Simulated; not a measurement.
# Timings for C8H11In: PBE, PBE0 and more

C8H11In has 20 atoms, and is taken here as neutral and with spin multiplicity 3, which need not be its ground state. A run at the PBE0-D4/def2-TZVP level (364 basis functions) finished in 2.2 min, on 4 threads of an Arm Neoverse V2. Every run below took under five minutes.

Neighbour distances: In–C 2.18 to 2.19 Å, C–C 1.40 to 1.41 Å, C–H 1.10 to 1.11 Å. Single points, run with an electronic-structure code. Settings: def2-TZVP (364 functions); unrestricted; no search from other starts; core potential. Each run used 4 threads of an Arm Neoverse V2.
- PBE-D4 (started from an earlier run): 1.7 min; energy −501.15827 hartree
- r²SCAN-D4 (started from an earlier run): 71 s; energy −501.44337 hartree
- PBE0-D4: 2.2 min; energy −501.18428 hartree

No ratio to PBE-D4 is drawn for r²SCAN-D4 or PBE0-D4, because of different settings or a start from an earlier run.

The PBE0-D4 run was launched with `dft run in.yaml --threads 4 --pin off --events-out ev --progress --plain --max-ram 6963MiB`.

Each time is the wall time of a single run on a shared host, where other jobs can slow it. The times of the program are those of a development build of December 2026. Results belong to these settings; their convergence is not shown here.
